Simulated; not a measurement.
# CH6N2Na: results and run times by method

CH6N2Na has 10 atoms, and is taken here with a charge of +1 and with spin multiplicity 1. A run at the r²SCAN-D4/def2-SVP level (87 basis functions) finished in 1.5 s, on 2 threads of an Intel Xeon Platinum 8488C (Sapphire Rapids). Every run below took under ten seconds.

Neighbour distances include: Na–N 2.93 Å, N–N 1.44 Å, C–N 1.43 Å, N–H 1.02 Å. Single points, run with an electronic-structure code. Each one ran with 2 threads of an Intel Xeon Platinum 8488C (Sapphire Rapids).

| Method | Basis | Energy (hartree) | Wall time | Notes |
| --- | --- | --- | --- | --- |
| r²SCAN-D4 | def2-SVP (87 functions) | −312.99982 | 1.5 s | no search from other starts |
| HF | STO-3G (30 functions) | −308.13525 | 0.14 s |  |

No ratio is drawn from the two times, since the runs differ in settings.

The r²SCAN-D4/def2-SVP run was launched with `dft run input.yaml --threads 2 --pin off --max-ram 4350MiB --events-out events.jsonl --progress --plain --runs-dir runs`.

Each time is the wall time of a single run on a shared host, where other jobs can slow it. The times of the program are those of a development build of December 2026. Unless noted, its times include a search for a lower state from other starts. Results belong to these settings; their convergence is not shown here.
